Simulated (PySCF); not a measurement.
# Timings for C7H11Al: BHandHLYP, PBE0 and more

C7H11Al (SMILES CC#CC1C[CH2][AlH][CH2]1) has 19 atoms, and is taken here as neutral and with spin multiplicity 1. An NMR calculation at the PBE0/pcSseg-1 level (198 basis functions) finished in 25 s in PySCF, on 1 thread of an Arm Neoverse V2. Every run below took under a minute.

Neighbour distances: Al–C 2.00 Å, C–C 1.21 to 1.55 Å, Al–H 1.54 Å, C–H 1.09 to 1.10 Å. NMR calculations, run with PySCF 2.14.0 (with in-house routines). Settings: density fitting. Each one ran with 1 thread of an Arm Neoverse V2.
- BHandHLYP (pcSseg-1, 198 functions; continuum solvent, chloroform): 19 s; mean C shielding 146.9 ppm, mean H shielding 30.07 ppm, HOMO–LUMO gap 8.52 eV
- PBE0 (pcSseg-1, 198 functions; also field gradients): 25 s; mean C shielding 146.2 ppm, mean H shielding 29.78 ppm, HOMO–LUMO gap 6.49 eV
- WP04 (MINI, 55 functions; also field gradients): 5.4 s; mean C shielding 181.9 ppm, mean H shielding 28.82 ppm, HOMO–LUMO gap 6.33 eV

No ratio to BHandHLYP/pcSseg-1 is drawn for PBE0/pcSseg-1 or WP04/MINI, since the runs differ in settings.

Times are wall-clock times, each measured once on a shared host, where other jobs can slow it. The results hold for the settings shown, and need not be converged.
